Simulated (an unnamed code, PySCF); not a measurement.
# The cost of calculations on C3H7BOSi

C3H7BOSi (SMILES CC#CBO[SiH3]) has 13 atoms, and is taken here as neutral and with spin multiplicity 1. A run at the CCSD(T)/def2-SVP level (123 basis functions) needed 24 s in the unnamed code, on 2 threads of an Intel Xeon at 2.7 GHz.

Neighbour distances include: Si–O 1.68 Å, B–O 1.36 Å, C–C 1.23 to 1.45 Å, B–C 1.53 Å. Single points, run with the unnamed code. Each one ran with 2 threads of an Intel Xeon at 2.7 GHz.
- MP2 (def2-TZVPP, 295 functions; 10 frozen orbitals): 14 s; energy −507.22711 hartree, correlation energy −0.92627 hartree
- CCSD(T) (def2-SVP, 123 functions; 10 frozen orbitals): 24 s; energy −506.78029 hartree, correlation energy −0.83511 hartree

No ratio is drawn from the two times, since the runs differ in settings.

Another geometry was used too. Neighbour distances include: Si–O 1.61 Å, B–O 1.33 Å, C–C 1.21 to 1.45 Å, B–C 1.52 Å. NMR calculation with field gradients, computed with PySCF 2.14.0 (with in-house routines). Settings: pcSseg-1 (144 functions); density fitting; PBE0. Result: mean C shielding 115.6 ppm, mean H shielding 27.85 ppm, HOMO–LUMO gap 6.66 eV.

Neighbour distances include: Si–O 1.61 Å, B–O 1.33 Å, C–C 1.21 to 1.45 Å, B–C 1.52 Å. Single point, computed with the unnamed code. Settings: def2-SVP (123 functions); no search from other starts. r²SCAN-D4 took 2.1 s on 2 threads of an Intel Xeon at 2.7 GHz. Result: energy −507.70066 hartree.

The CCSD(T)/def2-SVP run was launched with `dft run input.yaml --threads 2 --pin off --max-ram 4350MiB --events-out events.jsonl --progress --plain --runs-dir runs`.

Each time is the wall time of a single run on a host shared with other jobs, which makes it rough. The unnamed code was a development build of December 2026, and later builds may differ in speed. Unless noted, its times include a search for a lower state from other starts. The results hold for the settings shown, and need not be converged.
